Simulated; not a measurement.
# The cost of calculations on AlHO2

AlHO2 has 4 atoms, and is taken here as neutral and with spin multiplicity 1. A run at the CCSD(T)/def2-TZVPP level (118 basis functions) needed 6.0 s, on 2 threads of an Intel Xeon Platinum 8175M (Skylake). Every run below took under ten seconds.

Neighbour distances: Al–O 1.79 to 2.11 Å, O–O 1.47 Å, O–H 0.97 Å. Single points, run with an electronic-structure code. Settings: def2-TZVPP (118 functions). Hardware for each run: 2 threads of an Intel Xeon Platinum 8175M (Skylake).

| Method | Energy (hartree) | Correlation energy (hartree) | HOMO–LUMO gap (eV) | Wall time | Notes |
| --- | --- | --- | --- | --- | --- |
| PBE-D4 | −393.20493 | – | – | 1.0 s |  |
| r²SCAN-D4 | −393.38220 | – | – | 2.2 s |  |
| B3LYP-D4 | −393.51299 | – | – | 1.4 s |  |
| PBE0-D4 | −393.21186 | – | 5.43 | 1.4 s |  |
| ωB97M-V | −393.43555 | – | – | 4.0 s |  |
| CCSD(T) | −392.79654 | −0.57506 | – | 6.0 s | 7 frozen orbitals |

With matching settings and hardware, r²SCAN-D4 took about 2.2 times as long as PBE-D4, ωB97M-V about 4.0 times and CCSD(T) about 6.0 times.

The CCSD(T) run was launched with `dft run in.yaml --threads 2 --pin off --events-out ev --progress --plain --max-ram 4352MiB`.

Each time is the wall time of a single run on a shared host, where other jobs can slow it. The times of the program are those of a development build of December 2026. Unless noted, its times include a search for a lower state from other starts. The results hold for the settings shown, and need not be converged.
